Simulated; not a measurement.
Timings for Si3NH7S: HF and r²SCAN

Si3NH7S (SMILES [SiH]S[SiH2]N[SiH3]) has 12 atoms, and is taken here as neutral and with spin multiplicity 1. A run at the r²SCAN-D4/def2-SVP level (121 basis functions) needed 8.1 s, on 2 threads of an AMD EPYC (Zen 3). Every run below took under ten seconds.

Neighbour distances: Si–S 2.14 to 2.17 Å, Si–N 1.73 Å, Si–H 1.46 to 1.48 Å, N–H 1.01 Å. Single points, run with an electronic-structure code. Each run used 2 threads of an AMD EPYC (Zen 3).

Method     Basis                     Energy (hartree)  Wall time  Notes
r²SCAN-D4  def2-SVP (121 functions)  −1325.09104       8.1 s      no search from other starts
HF         STO-3G (48 functions)     −1307.82967       1.2 s

No cost ratio is given, since the runs differ in settings.

The r²SCAN-D4/def2-SVP run was launched with:
    dft run input.yaml --threads 2 --pin off --max-ram 4350MiB --events-out events.jsonl --progress --plain --runs-dir runs

Times are wall-clock times, each measured once on a shared host, where other jobs can slow it. The program was a development build of December 2026, and later builds may differ in speed. Unless noted, its times include a search for a lower state from other starts. Results belong to these settings; their convergence is not shown here.
